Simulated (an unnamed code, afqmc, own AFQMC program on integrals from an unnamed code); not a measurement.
# How long does MP2 take for CH10N2OSiTi?

CH10N2OSiTi has 16 atoms, and is taken here as neutral and with spin multiplicity 3, which need not be its ground state. A run at the MP2/def2-QZVPP level (691 basis functions) took 69 s in the unnamed code, on one NVIDIA H100 GPU and 1 thread of an AMD EPYC 7R13 (Zen 3).

Neighbour distances include: Ti–O 1.79 Å, Ti–N 1.86 to 1.87 Å, Ti–C 2.08 Å, Si–O 1.66 Å. The geometry need not be a minimum. Single points, computed with the unnamed code. Settings: unrestricted. Each one ran with one NVIDIA H100 GPU and 1 thread of an AMD EPYC 7R13 (Zen 3).

| Method | Basis | Energy (hartree) | Correlation energy (hartree) | Wall time | Notes |
| --- | --- | --- | --- | --- | --- |
| PBE | def2-TZVP (266 functions) | −1367.28763 | – | 26 s |  |
| r²SCAN | def2-TZVP (266 functions) | −1367.75622 | – | 33 s |  |
| B3LYP | def2-TZVP (266 functions) | −1367.98305 | – | 25 s |  |
| PBE0 | def2-TZVP (266 functions) | −1367.33727 | – | 32 s |  |
| ωB97M-V | def2-TZVP (266 functions) | −1367.73623 | – | 43 s |  |
| B2PLYP | def2-TZVP (266 functions) | −1367.36487 | – | 38 s | 18 frozen orbitals |
| MP2 | def2-TZVPP (370 functions) | −1366.03949 | −1.07868 | 41 s | 18 frozen orbitals |
| MP2 | def2-QZVPP (691 functions) | −1366.15096 | −1.15348 | 69 s | 18 frozen orbitals |

No ratio to PBE/def2-TZVP is drawn for the higher levels, because of different settings or searches for a lower state.

The geometry is the same as above. Single point, computed with afqmc (an in-house AFQMC program). Settings: def2-SVP (155 functions); unrestricted; 38 correlated electrons; integrals made beforehand. AFQMC/CISD (phaseless, with the CISD trial state; statistical error 1.07 millihartree) result: energy −1365.40925 hartree.

The MP2/def2-QZVPP run was launched with `dft run in.yaml --threads 1 --pin off --events-out ev --progress --plain --max-ram 15360MiB --backend cuda --devices 0, --max-vram 18GiB`.

Times are wall-clock times, each measured once on a shared host, where other jobs can slow it. Other jobs may have used the GPU too. The times of the unnamed code are those of a development build of December 2026. Unless noted, its times include a search for a lower state from other starts. Results belong to these settings; their convergence is not shown here.
